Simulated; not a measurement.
Li2Al3: results and run times by method

Li2Al3 has 5 atoms, and is taken here with a charge of +1 and with spin multiplicity 3, which need not be its ground state. A run at the PBE0-D4/def2-TZVP level (139 basis functions) finished in 7.5 s, on 2 threads of an Arm Neoverse V1.

Neighbour distances: Al–Al 2.47 to 2.95 Å, Li–Al 2.70 to 2.80 Å. Single points, run with an electronic-structure code. Settings: def2-TZVP (139 functions); unrestricted; no search from other starts. Each run used 2 threads of an Arm Neoverse V1.

Method     Energy (hartree)  Wall time  Notes
PBE-D4     −741.67682        4.3 s      started from an earlier run
r²SCAN-D4  −742.02360        11 s       started from an earlier run
PBE0-D4    −741.74169        7.5 s

No ratio to PBE-D4 is drawn for r²SCAN-D4 or PBE0-D4, because of different settings or a start from an earlier run.

The PBE0-D4 run was launched with:
    dft run in.yaml --threads 2 --pin off --events-out ev --progress --plain --max-ram 4352MiB

Times are wall-clock times, each measured once on a shared host, where other jobs can slow it. The program was a development build of December 2026, and later builds may differ in speed. Results belong to these settings; their convergence is not shown here.
